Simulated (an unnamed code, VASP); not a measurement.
# What r²SCAN cost for W19Al

The system is a slab of composition W19Al. A relaxation of the atoms at the r²SCAN+rVV10 level (20 atoms, 8×8×1 k mesh) needed 8.5 min in the unnamed code, on 4 threads of an Intel Xeon Platinum 8488C (Sapphire Rapids).

Starting cell: 20 atoms, edges of 5.475, 5.475 and 20.941 Å, angles of 90°, 90° and 109.5°. Relaxation of the atoms, computed with the unnamed code. Further output: fields on a grid. Settings: plane waves to 500 eV with PAW (an earlier set); an 8×8×1 k mesh; no spin polarisation. r²SCAN+rVV10 took 8.5 min on 4 threads of an Intel Xeon Platinum 8488C (Sapphire Rapids). Result: no gap.

Another structure of this composition: 20 atoms, edges of 5.514, 5.514 and 21.005 Å, angles of 90°, 90° and 109.5°. Single point with forces and stress, run with VASP 6.6.1. Settings: plane waves to 400 eV with PAW (Al, W_sv); an 8×8×1 k mesh; no spin polarisation; PBE-D3(BJ). Result: no gap, largest force 0.141 eV/Å.

The r²SCAN+rVV10 run was launched with `dft run input.yaml --threads 4 --pin off --max-ram 10240MiB --backend cpu --events-out ev --progress --plain --runs-dir out`.

Times are wall-clock times, each measured once on a shared host, where other jobs can slow it. The times of the unnamed code are those of a development build of December 2026. The results hold for the settings shown, and need not be converged.
